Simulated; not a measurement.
# CH6B2 at 7 levels of theory: results, times and hardware

CH6B2 has 9 atoms, and is taken here with a charge of +1 and with spin multiplicity 2. A run at the MP2/def2-QZVPP level (351 basis functions) needed 27 s, on 2 threads of an Arm Neoverse V1. Every run below took under a minute.

Neighbour distances: B–C 1.56 Å, B–B 1.64 Å, C–H 1.09 to 1.10 Å, B–H 1.20 to 1.21 Å. Single points, run with an electronic-structure code. Settings: unrestricted. Hardware for each run: 2 threads of an Arm Neoverse V1.

| Method | Basis | Energy (hartree) | Correlation energy (hartree) | Wall time | Notes |
| --- | --- | --- | --- | --- | --- |
| PBE-D4 | def2-TZVPP (177 functions) | −90.86522 | – | 3.3 s |  |
| r²SCAN-D4 | def2-TZVPP (177 functions) | −90.95048 | – | 7.0 s |  |
| B3LYP-D4 | def2-TZVPP (177 functions) | −91.03496 | – | 4.2 s |  |
| PBE0-D4 | def2-TZVPP (177 functions) | −90.88342 | – | 3.8 s |  |
| ωB97M-V | def2-TZVPP (177 functions) | −90.93677 | – | 11 s |  |
| B2PLYP | def2-TZVPP (177 functions) | −90.90810 | – | 6.0 s | 3 frozen orbitals |
| MP2 | def2-TZVPP (177 functions) | −90.70408 | −0.35024 | 3.6 s | 3 frozen orbitals |
| MP2 | def2-QZVPP (351 functions) | −90.73043 | −0.37184 | 27 s | 3 frozen orbitals |

No ratio to PBE-D4/def2-TZVPP is drawn for the higher levels, because of different settings or searches for a lower state.

The MP2/def2-QZVPP run was launched with `dft run in.yaml --threads 2 --pin off --events-out ev --progress --plain --max-ram 4352MiB`.

Each time is the wall time of a single run on a host shared with other jobs, which makes it rough. The times of the program are those of a development build of December 2026. Unless noted, its times include a search for a lower state from other starts. Results belong to these settings; their convergence is not shown here.
